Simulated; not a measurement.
# The cost of calculations on Si2H2OClF

Si2H2OClF has 7 atoms, and is taken here as neutral and with spin multiplicity 1. A run at the r²SCAN-D4/def2-SVP level (92 basis functions) finished in 1.4 s, on 1 thread of an Intel Xeon 6975P-C (Granite Rapids). Every run below took under ten seconds.

Neighbour distances: Si–Cl 2.06 Å, Si–F 1.64 Å, Si–O 1.51 Å, Si–H 1.45 Å. No bond of normal length joins SiClF and SiH2O, which come within 2.36 Å. Single points, run with an electronic-structure code. Each one ran with 1 thread of an Intel Xeon 6975P-C (Granite Rapids).

| Method | Basis | Energy (hartree) | HOMO–LUMO gap (eV) | Wall time | Notes |
| --- | --- | --- | --- | --- | --- |
| r²SCAN-D4 | def2-SVP (92 functions) | −1214.89220 | 2.27 | 1.4 s | no search from other starts |
| HF | STO-3G (39 functions) | −1198.81060 | – | 0.18 s |  |

No ratio is drawn from the two times, since the runs differ in settings.

The r²SCAN-D4/def2-SVP run was launched with `dft run input.yaml --threads 1 --pin off --max-ram 2610MiB --events-out events.jsonl --progress --plain --runs-dir runs`.

Times are wall-clock times, each measured once on a host shared with other jobs, which makes it rough. The program was a development build of December 2026, and later builds may differ in speed. Unless noted, its times include a search for a lower state from other starts. Results belong to these settings; their convergence is not shown here.
